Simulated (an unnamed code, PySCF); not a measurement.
# CH10OSi3 at 5 levels of theory: results, times and hardware

CH10OSi3 (SMILES C[SiH2]O[SiH2][SiH3]) has 15 atoms, and is taken here as neutral and with spin multiplicity 1. A run at the CCSD(T)/def2-SVP level (132 basis functions) took 10 s in the unnamed code, on 4 threads of an Arm Neoverse V1.

Neighbour distances include: Si–Si 2.30 Å, Si–O 1.62 Å, Si–C 1.90 Å, Si–H 1.46 to 1.47 Å. NMR calculations, computed with PySCF 2.14.0 (with in-house routines). Settings: density fitting.

| Method | Basis | Mean C shielding (ppm) | Mean H shielding (ppm) | HOMO–LUMO gap (eV) | Notes |
| --- | --- | --- | --- | --- | --- |
| KT2 | def2-SVPD (195 functions) | 194.0 | 28.25 | 5.34 | continuum solvent, cyclohexane; also field gradients |
| PBE0 | aug-pcSseg-1 (241 functions) | 187.7 | 28.35 | 7.38 |  |

Another geometry was used too. Neighbour distances include: Si–Si 2.36 Å, Si–O 1.66 Å, Si–C 1.88 Å, Si–H 1.49 Å. Single points, run with the unnamed code. Each run used 4 threads of an Arm Neoverse V1.

| Method | Basis | Energy (hartree) | Correlation energy (hartree) | Wall time | Notes |
| --- | --- | --- | --- | --- | --- |
| MP2 | def2-TZVPP (328 functions) | −986.32353 | −0.79127 | 6.6 s | 17 frozen orbitals |
| CCSD(T) | def2-SVP (132 functions) | −985.79966 | −0.72460 | 10 s | 17 frozen orbitals |

No ratio is drawn from the two times, since the runs differ in settings.

Another geometry was used too. Neighbour distances include: Si–Si 2.30 Å, Si–O 1.62 to 1.63 Å, Si–C 1.90 Å, Si–H 1.46 to 1.47 Å. Single point, computed with the unnamed code. Settings: def2-SVP (132 functions); no search from other starts. r²SCAN-D4 took 1.7 s on 4 threads of an Arm Neoverse V1. Result: energy −987.38143 hartree.

The CCSD(T)/def2-SVP run was launched with `dft run input.yaml --threads 4 --pin off --max-ram 7830MiB --events-out events.jsonl --progress --plain --runs-dir runs`.

Times are wall-clock times, each measured once on a host shared with other jobs, which makes it rough. The unnamed code was a development build of December 2026, and later builds may differ in speed. Unless noted, its times include a search for a lower state from other starts. The results hold for the settings shown, and need not be converged.
